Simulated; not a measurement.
# What BLYP and CCSD(T) cost for CH4BInO

CH4BInO (SMILES [InH2][B]1CO1) has 8 atoms, and is taken here as neutral and with spin multiplicity 1. A run at the CCSD(T)/def2-TZVPP level (199 basis functions) needed 1.9 min, on 2 threads of an Arm Neoverse V1. Every run below took under five minutes.

Neighbour distances include: In–B 2.23 Å, C–O 1.48 Å, B–O 1.34 Å, B–C 1.53 Å. Single points, run with an electronic-structure code. Settings: core potential. Hardware for each run: 2 threads of an Arm Neoverse V1.

| Method | Basis | Energy (hartree) | Correlation energy (hartree) | HOMO–LUMO gap (eV) | Dipole (D) | Wall time | Notes |
| --- | --- | --- | --- | --- | --- | --- | --- |
| BLYP-D4 | def2-TZVPP (199 functions) | −330.65252 | – | 3.40 | – | 2.9 s |  |
| revPBE-D4 | def2-TZVPP (199 functions) | −330.75550 | – | 3.55 | – | 2.5 s |  |
| B97M-V | def2-TZVPP (199 functions) | −330.72588 | – | 3.76 | – | 12 s |  |
| r²SCAN-D4 | def2-TZVPP (199 functions) | −330.72261 | – | 3.97 | 1.03 | 6.0 s | also forces |
| HSE06-D4 | def2-TZVPP (199 functions) | −330.55868 | – | 4.61 | – | 3.5 s |  |
| PBE0-D4 | def2-TZVPP (199 functions) | −330.56803 | – | 5.36 | – | 3.2 s |  |
| r²SCAN0-D4 | def2-TZVPP (199 functions) | −330.67022 | – | 5.65 | – | 5.5 s |  |
| B2PLYP | def2-TZVPP (199 functions) | −330.40190 | – | – | – | 6.5 s | 7 frozen orbitals |
| MP2 | def2-QZVPP (373 functions) | −329.97576 | −1.00829 | – | – | 19 s | 7 frozen orbitals |
| RPA@PBE | def2-TZVPP (199 functions) | −330.13205 | −1.22651 | – | – | 6.5 s | 7 frozen orbitals |
| CCSD(T) | def2-TZVPP (199 functions) | −329.79560 | −0.83586 | – | – | 1.9 min | 7 frozen orbitals |

With matching settings and hardware, B2PLYP/def2-TZVPP took about 2.3 times as long as BLYP-D4/def2-TZVPP, RPA@PBE/def2-TZVPP about 2.3 times and CCSD(T)/def2-TZVPP about 40 times. No ratio to BLYP-D4/def2-TZVPP is drawn for r²SCAN-D4/def2-TZVPP or MP2/def2-QZVPP, since the runs differ in settings.

The CCSD(T)/def2-TZVPP run was launched with `dft run in.yaml --threads 2 --pin off --events-out ev --progress --plain --max-ram 4352MiB`.

Times are wall-clock times, each measured once on a shared host, where other jobs can slow it. The program was a development build of December 2026, and later builds may differ in speed. Unless noted, its times include a search for a lower state from other starts. The results hold for the settings shown, and need not be converged.
